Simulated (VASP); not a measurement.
# ZnSiH: results and run times by method

The system is a crystal of composition ZnSiH. A run at the PBE0 level (6 atoms, 4×4×2 k mesh) needed 8.3 min in VASP, with 1 MPI rank on an Intel Xeon Platinum 8559C (Emerald Rapids). Every run below took under ten minutes.

Cell: 6 atoms, space group P-6m2, edges of 3.658, 3.658 and 5.908 Å, angles of 90°, 90° and 120°, 11.41 Å³ per atom. Single points with forces, stress and fields on a grid, computed with VASP 6.6.1. Settings: no spin polarisation.

| Method | Basis | k mesh | Gap (eV) | Pressure (GPa) | Largest force (eV/Å) | Wall time | Hardware | Notes |
| --- | --- | --- | --- | --- | --- | --- | --- | --- |
| PBE | PAW (H, Si, Zn), 500 eV | 6×6×3 | none | 8.7 | 1.389 | 52 s | 1 MPI rank, Intel Xeon (Emerald Rapids) |  |
| PBE0 | PAW (H, Si, Zn), 520 eV | 4×4×2 | none | 6.4 | 0.598 | 8.3 min | 1 MPI rank, Intel Xeon Platinum 8559C (Emerald Rapids) | PRECFOCK = Fast |

No ratio is drawn from the two times, since the runs differ in hardware and settings. The forces show that the atoms are well away from equilibrium. The time of PBE0 includes a first step with PBE, which took 22 s.

Each step of the PBE0 run was launched with `mpirun -np 1 vasp_std > vasp.out`.

Each time is the wall time of a single run on a shared host, where other jobs can slow it. The 4×4×2 mesh is coarse, and a denser one would cost more. The results hold for the settings shown, and need not be converged.
